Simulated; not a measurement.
# Timings for C7: PBE, MP2 and more

C7 (SMILES [C]=C=C=C=C=C=[C]) has 7 atoms, and is taken here as neutral and with spin multiplicity 1. A geometry optimisation at the MP2/cc-pVTZ level (210 basis functions) took 23 s, on 4 threads of an Arm Neoverse V2. Every run below took under a minute.

Neighbour distances at the start: C–C 1.28 to 1.30 Å. Geometry optimisations, computed with an electronic-structure code. Settings: cc-pVTZ (210 functions).

| Method | Energy (hartree) | Correlation energy (hartree) | Wall time | Hardware | Notes |
| --- | --- | --- | --- | --- | --- |
| LDA | −264.00156 | – | 4.3 s | 4 threads, Arm Neoverse V2 |  |
| PBE | −266.12498 | – | 4.5 s | 4 threads, Arm Neoverse V2 |  |
| r²SCAN | −266.29549 | – | 7.4 s | 4 threads, Intel Xeon Platinum 8559C (Emerald Rapids) |  |
| HF | −264.75984 | – | 15 s | 4 threads, Arm Neoverse V2 |  |
| B3LYP | −266.45459 | – | 7.5 s | 4 threads, Intel Xeon Platinum 8559C (Emerald Rapids) |  |
| PBE0 | −266.10229 | – | 7.2 s | 4 threads, Intel Xeon Platinum 8559C (Emerald Rapids) |  |
| ωB97X-V | −266.32034 | – | 35 s | 4 threads, Arm Neoverse V2 |  |
| B2PLYP | −266.23070 | – | 55 s | 4 threads, Arm Neoverse V2 | 7 frozen orbitals |
| MP2 | −265.77525 | −1.02071 | 23 s | 4 threads, Arm Neoverse V2 | 7 frozen orbitals |

No ratio to PBE is drawn for the higher levels, because of different hardware or possibly different numbers of steps.

Another geometry was used too. Neighbour distances: C–C 1.27 to 1.28 Å. Single points, run with an electronic-structure code. Settings: def2-TZVPP. Each run used 4 threads of an Intel Xeon at 2.5 GHz (Skylake/Cascade Lake).

| Method | Energy (hartree) | Correlation energy (hartree) | Wall time | Notes |
| --- | --- | --- | --- | --- |
| PBE-D4 | −266.13772 | – | 2.7 s |  |
| CCSD(T) | −265.84178 | −1.07531 | 55 s | 7 frozen orbitals |

With matching settings and hardware, CCSD(T) took about 21 times as long as PBE-D4.

The MP2/cc-pVTZ run was launched with `dft run input.yaml --threads 4 --pin off --max-ram 6144MiB --backend cpu --events-out ev --progress --plain --runs-dir out`.

Times are wall-clock times, each measured once on a shared host, where other jobs can slow it. The program was a development build of December 2026, and later builds may differ in speed. Unless noted, its times include a search for a lower state from other starts. The results hold for the settings shown, and need not be converged.
